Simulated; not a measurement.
# What PBE and r²SCAN cost for HgCd2Se3

The system is a crystal of composition HgCd2Se3. A run at the r²SCAN level (12 atoms, 12×12×2 k mesh) finished in 7.6 min, on 4 threads of an Arm Neoverse V1. Every run below took under ten minutes.

Cell: 12 atoms, space group P6_3mc, edges of 4.399, 4.399 and 21.539 Å, angles of 90°, 90° and 120°, 30.08 Å³ per atom. Single points with forces and stress, computed with an electronic-structure code. Settings: no spin polarisation. Hardware for each run: 4 threads of an Arm Neoverse V1.

| Method | Basis | k mesh | Gap (eV) | Pressure (GPa) | Largest force (eV/Å) | Wall time | Notes |
| --- | --- | --- | --- | --- | --- | --- | --- |
| PBE | PAW, 420 eV | 6×6×1 | none | 0.0 | 0.006 | 11 s |  |
| PBEsol | PAW, 420 eV | 12×12×2 | none | −2.6 | 0.037 | 5.0 min | also bands on a path, DOS, populations and fields on a grid |
| r²SCAN | PAW, 500 eV | 12×12×2 | 0.30 | −1.5 | 0.016 | 7.6 min | also bands on a path, DOS, populations and fields on a grid |

No ratio to PBE is drawn for r²SCAN, since the runs differ in settings.

The r²SCAN run was launched with `dft run input.yaml --threads 4 --pin off --max-ram 8192MiB --backend cpu --events-out ev --progress --plain --runs-dir out`.

Times are wall-clock times, each measured once on a shared host, where other jobs can slow it. The times of the program are those of a development build of December 2026. Gaps are read on the k mesh, which can miss the band edges. The results hold for the settings shown, and need not be converged.
